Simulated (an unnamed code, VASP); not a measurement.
# The cost of calculations on SmNi2Si2

The system is a slab of composition SmNi2Si2. A run at the r²SCAN level (5 atoms, 4×5×1 shifted k mesh) finished in 15 min in the unnamed code, on 1 thread of an Arm Neoverse V2, building on an earlier run.

Cell: 5 atoms, edges of 5.910, 5.696 and 15.270 Å, angles of 90°, 90° and 89.5°. Single point with forces, stress and fields on a grid, run with VASP 6.6.1. Settings: plane waves to 520 eV with PAW (Ni, Si, Sm); a 3×3×1 shifted k mesh; no spin polarisation; PBE, with 1 MPI rank on an AMD EPYC (Zen 4). Result: no gap, largest force 3.784 eV/Å.

The forces show that the atoms are well away from equilibrium.

Another structure of this composition: 5 atoms, edges of 5.530, 3.986 and 12.913 Å, angles of 90°, 90° and 68.8°. Single point with forces, stress, DOS, populations and fields on a grid, run with the unnamed code. Settings: plane waves to 500 eV with PAW; a 4×5×1 shifted k mesh; no spin polarisation; started from an earlier run. r²SCAN took 15 min on 1 thread of an Arm Neoverse V2. Result: no gap, largest force 5.920 eV/Å.

The forces show that the atoms are well away from equilibrium.

The r²SCAN run was launched with `dft run input.yaml --threads 1 --pin off --max-ram 2560MiB --backend cpu --events-out ev --progress --plain --runs-dir out`.

Times are wall-clock times, each measured once on a host shared with other jobs, which makes it rough. The unnamed code was a development build of December 2026, and later builds may differ in speed. The 4×5×1 mesh is coarse, and a denser one would cost more. Results belong to these settings; their convergence is not shown here.
